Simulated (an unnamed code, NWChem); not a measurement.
The cost of calculations on SiH2SO

SiH2SO (SMILES O[Si]S) has 5 atoms, and is taken here as neutral and with spin multiplicity 3, which need not be its ground state. A run at the TPSSh-D3(0)/DGauss-DZVP level (54 basis functions) took 14 s in NWChem, on 1 thread of an Intel Xeon Platinum 8581C (Emerald Rapids).

Neighbour distances: Si–S 2.18 Å, Si–O 1.65 Å, S–H 1.35 Å, O–H 0.96 Å. Single point with forces, run with NWChem 7.3.0. Settings: DGauss-DZVP (54 functions); unrestricted. TPSSh-D3(0) took 14 s on 1 thread of an Intel Xeon Platinum 8581C (Emerald Rapids). Result: energy −763.98939 hartree, dipole 1.22 D.

Another geometry was used too. Neighbour distances: Si–S 2.20 Å, Si–O 1.61 Å, S–H 1.32 Å, O–H 0.96 Å. Single point, computed with the unnamed code. Settings: def2-SVP (60 functions); unrestricted; no search from other starts; r²SCAN-D4. Result: energy −763.68483 hartree.

The TPSSh-D3(0)/DGauss-DZVP run was launched with:
    nwchem nw.nw > nw.out

Each time is the wall time of a single run on a shared host, where other jobs can slow it. Results belong to these settings; their convergence is not shown here.
